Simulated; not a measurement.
# LaGaGe at 3 levels of theory: results, times and hardware

The system is a crystal of composition LaGaGe. A relaxation of cell and atoms at the r²SCAN level (6 atoms, 12×12×12 k mesh) took 6.5 min, on 4 threads of an Arm Neoverse V1. Every run below took under ten minutes.

Starting cell: 6 atoms, space group I4_1md, edges of 7.961 Å, angles of 147.9°, 147.9° and 46.1°, 23.71 Å³ per atom. Relaxations of cell and atoms, run with an electronic-structure code. Further output: fields on a grid. Settings: a 12×12×12 k mesh; no spin polarisation. Hardware for each run: 4 threads of an Arm Neoverse V1.

| Method | Basis | Relaxed volume (Å³/atom) | Gap (eV) | Wall time |
| --- | --- | --- | --- | --- |
| PBE-D3(BJ) | PAW, 420 eV | 22.75 | none | 3.6 min |
| PBEsol | PAW, 420 eV | 22.54 | none | 3.7 min |
| r²SCAN | PAW, 500 eV | 23.40 | none | 6.5 min |

No ratio to PBE-D3(BJ) is drawn for r²SCAN, since the runs differ in settings.

The r²SCAN run was launched with `dft run input.yaml --threads 4 --pin off --max-ram 10240MiB --backend cpu --events-out ev --progress --plain --runs-dir out`.

Times are wall-clock times, each measured once on a host shared with other jobs, which makes it rough. The times of the program are those of a development build of December 2026. The results hold for the settings shown, and need not be converged.
